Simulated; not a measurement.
# C2H3NSi: results and run times by method

C2H3NSi has 7 atoms, and is taken here as neutral and with spin multiplicity 1. A run at the CCSD(T)/def2-TZVPP level (177 basis functions) took 32 s, on 2 threads of an Arm Neoverse V2. Every run below took under a minute.

Neighbour distances include: Si–N 1.70 Å, C–N 1.20 Å, C–C 1.31 Å, Si–H 1.53 Å. Single points, computed with an electronic-structure code. Settings: def2-TZVPP (177 functions). Hardware for each run: 2 threads of an Arm Neoverse V2.

| Method | Energy (hartree) | Correlation energy (hartree) | HOMO–LUMO gap (eV) | Wall time | Notes |
| --- | --- | --- | --- | --- | --- |
| PBE-D4 | −421.94673 | – | – | 1.6 s |  |
| r²SCAN-D4 | −422.14666 | – | – | 3.6 s |  |
| B3LYP-D4 | −422.28712 | – | – | 2.3 s |  |
| PBE0-D4 | −421.97048 | – | 4.42 | 2.2 s |  |
| ωB97M-V | −422.17986 | – | – | 7.0 s |  |
| CCSD(T) | −421.51907 | −0.66477 | – | 32 s | 8 frozen orbitals |

With matching settings and hardware, r²SCAN-D4 took about 2.3 times as long as PBE-D4, ωB97M-V about 4.5 times and CCSD(T) about 20 times.

The CCSD(T) run was launched with `dft run in.yaml --threads 2 --pin off --events-out ev --progress --plain --max-ram 4352MiB`.

Each time is the wall time of a single run on a shared host, where other jobs can slow it. The times of the program are those of a development build of December 2026. Unless noted, its times include a search for a lower state from other starts. The results hold for the settings shown, and need not be converged.
